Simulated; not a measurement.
# AlGeNH5OF at 2 levels of theory: results, times and hardware

AlGeNH5OF has 10 atoms, and is taken here as neutral and with spin multiplicity 1. A run at the r²SCAN-D4/def2-SVP level (117 basis functions) needed 2.6 s, on 2 threads of an Arm Neoverse V1. Every run below took under ten seconds.

Neighbour distances include: Ge–N 1.79 Å, Al–F 1.66 Å, Al–O 1.84 Å, Al–N 1.86 Å. Single points, run with an electronic-structure code. Each one ran with 2 threads of an Arm Neoverse V1.

| Method | Basis | Energy (hartree) | Wall time | Notes |
| --- | --- | --- | --- | --- |
| r²SCAN-D4 | def2-SVP (117 functions) | −2551.72611 | 2.6 s | no search from other starts |
| HF | STO-3G (47 functions) | −2519.34696 | 0.26 s |  |

No ratio is drawn from the two times, since the runs differ in settings.

The r²SCAN-D4/def2-SVP run was launched with `dft run input.yaml --threads 2 --pin off --max-ram 4350MiB --events-out events.jsonl --progress --plain --runs-dir runs`.

Each time is the wall time of a single run on a shared host, where other jobs can slow it. The program was a development build of December 2026, and later builds may differ in speed. Unless noted, its times include a search for a lower state from other starts. The results hold for the settings shown, and need not be converged.
